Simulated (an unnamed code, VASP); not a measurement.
# Sn6O12: results and run times by method

The system is a slab of composition Sn6O12. A run at the HSE06 level (18 atoms, 4×6×1 k mesh) took 2.9 min in the unnamed code, on 4 threads of an AMD EPYC 9R45 (Zen 5).

Starting cell: 18 atoms, edges of 3.202, 4.757 and 27.730 Å, angles of 90°. Relaxation of the atoms, computed with the unnamed code. Settings: plane waves to 500 eV with PAW (an earlier set); an 8×6×1 k mesh; no spin polarisation. r²SCAN took 27 s on one NVIDIA H100 GPU and 2 threads of an AMD EPYC 7R13 (Zen 3). Result: gap 2.11 eV.

Another structure of this composition: 18 atoms, edges of 6.744, 3.211 and 25.382 Å, angles of 90°. Single point, run with the unnamed code. Settings: plane waves to 420 eV with PAW (an earlier set); a 4×6×1 k mesh; no spin polarisation. HSE06 took 2.9 min on 4 threads of an AMD EPYC 9R45 (Zen 5). Result: gap 2.15 eV.

Another structure of this composition, at the start: 18 atoms, edges of 3.245, 6.820 and 23.452 Å, angles of 90°. Relaxation of the atoms, run with VASP 6.6.1. Settings: plane waves to 520 eV with PAW (O, Sn_d); a 5×3×1 k mesh; no spin polarisation; PBE. Result: gap 0.68 eV.

The HSE06 run was launched with `dft run input.yaml --threads 4 --pin off --max-ram 14336MiB --backend cpu --events-out ev --progress --plain --runs-dir out`.

Each time is the wall time of a single run on a shared host, where other jobs can slow it. Other jobs may have used the GPU too. The unnamed code was a development build of December 2026, and later builds may differ in speed. Gaps lie between the cell's highest filled and lowest empty level on the k mesh. The results hold for the settings shown, and need not be converged.
